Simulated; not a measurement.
The cost of calculations on CBClF

CBClF (SMILES FB=[C]Cl) has 4 atoms, and is taken here as neutral and with spin multiplicity 2. A run at the CCSD(T)/def2-TZVPP level (135 basis functions) took 2.1 min, on 2 threads of an Arm Neoverse N1. Every run below took under five minutes.

Neighbour distances: C–Cl 1.62 Å, B–F 1.29 Å, B–C 1.34 Å. Single points, run with an electronic-structure code. Settings: def2-TZVPP (135 functions); unrestricted. Each one ran with 2 threads of an Arm Neoverse N1.

Method     Energy (hartree)  Correlation energy (hartree)  Wall time  Notes
PBE-D4     −622.63834        –                             21 s
r²SCAN-D4  −622.89300        –                             46 s
B3LYP-D4   −623.02547        –                             56 s
PBE0-D4    −622.67556        –                             28 s
ωB97M-V    −622.93400        –                             2.1 min
CCSD(T)    −622.20409        −0.70170                      2.1 min    8 frozen orbitals

No ratio to PBE-D4 is drawn for the higher levels, because of different settings or searches for a lower state.

The CCSD(T) run was launched with:
    dft run in.yaml --threads 2 --pin off --events-out ev --progress --plain --max-ram 4352MiB

Times are wall-clock times, each measured once on a host shared with other jobs, which makes it rough. The times of the program are those of a development build of December 2026. Unless noted, its times include a search for a lower state from other starts. The results hold for the settings shown, and need not be converged.
